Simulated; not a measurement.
# C5H4OS3 at 3 levels of theory: results, times and hardware

C5H4OS3 (SMILES O=C1C(=S)CSCC1=S) has 13 atoms, and is taken here as neutral and with spin multiplicity 1. A run at the CCSD(T)/def2-SVP level (158 basis functions) needed 2.9 min, on 2 threads of an Intel Xeon at 2.5 GHz (Skylake/Cascade Lake).

Neighbour distances: C–S 1.64 to 1.83 Å, C–O 1.22 Å, C–C 1.51 to 1.52 Å, C–H 1.11 Å. Single points, computed with an electronic-structure code. Hardware for each run: 2 threads of an Intel Xeon at 2.5 GHz (Skylake/Cascade Lake).
- MP2 (def2-TZVPP, 368 functions; 21 frozen orbitals): 99 s; energy −1460.71944 hartree, correlation energy −1.53873 hartree
- CCSD(T) (def2-SVP, 158 functions; 21 frozen orbitals): 2.9 min; energy −1459.80552 hartree, correlation energy −1.34306 hartree

No ratio is drawn from the two times, since the runs differ in settings.

Another geometry was used too. Neighbour distances: C–S 1.62 to 1.82 Å, C–O 1.19 Å, C–C 1.49 to 1.50 Å, C–H 1.09 Å. Single point, run with an electronic-structure code. Settings: def2-SVP (158 functions); no search from other starts. r²SCAN-D4 took 8.7 s on 2 threads of an Intel Xeon at 2.5 GHz (Skylake/Cascade Lake). Result: energy −1461.87858 hartree, HOMO–LUMO gap 1.17 eV.

The CCSD(T)/def2-SVP run was launched with `dft run input.yaml --threads 2 --pin off --max-ram 5220MiB --events-out events.jsonl --progress --plain --runs-dir runs`.

Times are wall-clock times, each measured once on a shared host, where other jobs can slow it. The times of the program are those of a development build of December 2026. Unless noted, its times include a search for a lower state from other starts. Results belong to these settings; their convergence is not shown here.
